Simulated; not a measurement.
C3Ti3: results and run times by method

C3Ti3 has 6 atoms, and is taken here as neutral and with spin multiplicity 1. A run at the RPA@PBE/def2-TZVP level (228 basis functions) took 54 s, on 4 threads of an Arm Neoverse V1, building on an earlier run. Every run below took under a minute.

Neighbour distances: Ti–Ti 2.49 to 3.53 Å, Ti–C 1.88 to 2.27 Å, C–C 1.44 to 1.60 Å. Single points, run with an electronic-structure code. Settings: no search from other starts. Each run used 4 threads of an Arm Neoverse V1.

Method     Basis                      Energy (hartree)  Correlation energy (hartree)  HOMO–LUMO gap (eV)  Dipole (D)  Wall time  Notes
PBE-D4     def2-TZVP (228 functions)  −2661.78625       –                             0.45                –           5.5 s      started from an earlier run
r²SCAN-D4  def2-TZVP (228 functions)  −2662.38431       –                             0.60                –           15 s       started from an earlier run
HF         6-31G (108 functions)      −2658.11749       –                             5.86                –           3.1 s
B3LYP-D4   6-31G (108 functions)      −2662.25517       –                             1.52                –           6.0 s
BHLYP-D4   def2-TZVP (228 functions)  −2662.23828       –                             3.42                –           34 s       started from an earlier run
PBE0-D4    def2-TZVP (228 functions)  −2661.75662       –                             1.88                2.34        14 s       started from an earlier run; also forces
PBE-QIDH   def2-TZVP (228 functions)  −2661.35116       –                             –                   –           25 s       18 frozen orbitals; started from an earlier run
MP2        def2-TZVP (228 functions)  −2660.15270       −1.72125                      –                   –           55 s       18 frozen orbitals; started from an earlier run
RPA@PBE    def2-TZVP (228 functions)  −2660.78066       −2.57626                      –                   –           54 s       18 frozen orbitals; started from an earlier run

At the same numerical settings on the same kind of machine, B3LYP-D4/6-31G took about 2.0 times as long as HF/6-31G. No ratio to HF/6-31G is drawn for the other higher levels, since the runs differ in settings.

The RPA@PBE/def2-TZVP run was launched with:
    dft run in.yaml --threads 4 --pin off --events-out ev --progress --plain --max-ram 4787MiB

Each time is the wall time of a single run on a shared host, where other jobs can slow it. The program was a development build of December 2026, and later builds may differ in speed. The results hold for the settings shown, and need not be converged.
